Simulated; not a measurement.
# SnHI3 at 2 levels of theory: results, times and hardware

SnHI3 has 5 atoms, and is taken here with a charge of +1 and with spin multiplicity 2. A run at the PBE0/def2-TZVPD level (242 basis functions) took 2.1 min, on 2 threads of an Arm Neoverse V2. Every run below took under five minutes.

Neighbour distances: Sn–I 2.68 Å, Sn–H 1.71 Å. Single point, computed with an electronic-structure code. Settings: def2-TZVPD (242 functions); unrestricted; core potential. PBE0 took 2.1 min on 2 threads of an Arm Neoverse V2. Result: energy −1107.86808 hartree.

Another geometry was used too. Neighbour distances: Sn–I 2.67 Å, Sn–H 1.70 Å. Single point, computed with an electronic-structure code. Settings: def2-SVP (109 functions); unrestricted; no search from other starts; core potential. BLYP-D3(BJ)-ATM took 1.4 s on 4 threads of an Arm Neoverse V2. Result: energy −1107.59598 hartree.

The PBE0/def2-TZVPD run was launched with `dft run input.yaml --threads 2 --pin off --max-ram 5220MiB --events-out events.jsonl --progress --plain --runs-dir runs`.

Times are wall-clock times, each measured once on a host shared with other jobs, which makes it rough. The program was a development build of December 2026, and later builds may differ in speed. Unless noted, its times include a search for a lower state from other starts. The results hold for the settings shown, and need not be converged.
